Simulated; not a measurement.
# ZrNH2 at 10 levels of theory: results, times and hardware

ZrNH2 has 4 atoms, and is taken here as neutral and with spin multiplicity 8, which need not be its ground state. A run at the CCSDT(Q)/def2-TZVPP level (115 basis functions) took 62 s, on one NVIDIA H100 GPU and 2 threads of an AMD EPYC 7R13 (Zen 3). Every run below took under five minutes.

Neighbour distances: Zr–N 2.52 Å, N–H 1.02 Å. Single points, run with an electronic-structure code. Settings: def2-TZVPP (115 functions); unrestricted; core potential.

| Method | Energy (hartree) | Correlation energy (hartree) | Wall time | Hardware | Notes |
| --- | --- | --- | --- | --- | --- |
| PBE | −102.43906 | – | 4.6 s | 1 × NVIDIA H100 + 2 threads, AMD EPYC 7R13 (Zen 3) |  |
| r²SCAN | −102.50129 | – | 7.0 s | 1 × NVIDIA H100 + 2 threads, AMD EPYC 7R13 (Zen 3) |  |
| HF | −101.75984 | – | 17 s | 1 thread, AMD EPYC 7R13 (Zen 3) |  |
| B3LYP | −102.50795 | – | 4.7 s | 1 × NVIDIA H100 + 2 threads, AMD EPYC 7R13 (Zen 3) |  |
| PBE0 | −102.42359 | – | 3.4 s | 1 × NVIDIA H100 + 2 threads, AMD EPYC 7R13 (Zen 3) |  |
| ωB97M-V | −102.36901 | – | 4.7 s | 1 × NVIDIA H100 + 2 threads, AMD EPYC 7R13 (Zen 3) |  |
| B2PLYP | −102.27914 | – | 12 s | 1 × NVIDIA H100 + 2 threads, AMD EPYC 7R13 (Zen 3) | 5 frozen orbitals |
| RPA@PBE | −102.14836 | −0.42864 | 6.0 s | 1 × NVIDIA H100 + 2 threads, AMD EPYC 7R13 (Zen 3) | 5 frozen orbitals |
| CCSD(T) | −101.97532 | −0.21548 | 52 s | 1 × NVIDIA H100 + 2 threads, AMD EPYC 7R13 (Zen 3) | 5 frozen orbitals |
| CCSDT(Q) | −101.97670 | −0.21685 | 62 s | 1 × NVIDIA H100 + 2 threads, AMD EPYC 7R13 (Zen 3) | 5 frozen orbitals |

No ratio to PBE is drawn for the higher levels, because of searches for a lower state. CCSDT(Q) lies 1.38 millihartree below CCSD(T).

The CCSDT(Q) run was launched with `dft run in.yaml --threads 2 --pin off --events-out ev --progress --plain --max-ram 15360MiB --backend cuda --devices 0, --max-vram 18GiB`.

Each time is the wall time of a single run on a host shared with other jobs, which makes it rough. Other jobs may have used the GPU too. The times of the program are those of a development build of December 2026. Unless noted, its times include a search for a lower state from other starts. Results belong to these settings; their convergence is not shown here.
